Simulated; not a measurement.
# The cost of calculations on BSiOClF

BSiOClF (SMILES [O-]B(F)[Si]Cl) has 5 atoms, and is taken here with a charge of −1 and with spin multiplicity 1. A run at the r²SCAN-D4/def2-SVPD level (117 basis functions) took 0.96 s, on 2 threads of an Intel Xeon 6975P-C (Granite Rapids). Every run below took under ten seconds.

Neighbour distances: Si–Cl 2.26 Å, B–Si 2.02 Å, B–F 1.46 Å, B–O 1.26 Å. Single points, computed with an electronic-structure code. Each one ran with 2 threads of an Intel Xeon 6975P-C (Granite Rapids).
- r²SCAN-D4 (def2-SVPD, 117 functions; no search from other starts): 0.96 s; energy −949.24823 hartree, HOMO–LUMO gap 1.26 eV
- HF (STO-3G, 33 functions): 0.10 s; energy −936.38723 hartree

No ratio is drawn from the two times, since the runs differ in settings.

The r²SCAN-D4/def2-SVPD run was launched with `dft run input.yaml --threads 2 --pin off --max-ram 4350MiB --events-out events.jsonl --progress --plain --runs-dir runs`.

Times are wall-clock times, each measured once on a host shared with other jobs, which makes it rough. The times of the program are those of a development build of December 2026. Unless noted, its times include a search for a lower state from other starts. Results belong to these settings; their convergence is not shown here.
